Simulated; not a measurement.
# What BLYP and B3LYP cost for BSiH5SF

BSiH5SF (SMILES FB[SH+][SiH3]) has 9 atoms, and is taken here with a charge of +1 and with spin multiplicity 1. A geometry optimisation at the B3LYP/6-31G* level (78 basis functions) finished in 55 s, on 1 thread of an Arm Neoverse V1. Every run below took under a minute.

Neighbour distances at the start include: Si–S 2.39 Å, B–S 1.84 Å, B–F 1.29 Å, S–H 1.33 Å. Geometry optimisations, run with an electronic-structure code.

| Method | Basis | Energy (hartree) | Wall time | Hardware |
| --- | --- | --- | --- | --- |
| BLYP | def2-SVP (89 functions) | −814.81560 | 34 s | 1 thread, Intel Xeon Platinum 8488C (Sapphire Rapids) |
| B3LYP | 6-31G* (78 functions) | −815.17033 | 55 s | 1 thread, Arm Neoverse V1 |

No ratio is drawn from the two times, since the runs differ in hardware and settings.

The B3LYP/6-31G* run was launched with `dft run input.yaml --threads 1 --pin off --max-ram 2048MiB --backend cpu --events-out ev --progress --plain --runs-dir out`.

Times are wall-clock times, each measured once on a host shared with other jobs, which makes it rough. The program was a development build of December 2026, and later builds may differ in speed. Unless noted, its times include a search for a lower state from other starts. The results hold for the settings shown, and need not be converged.
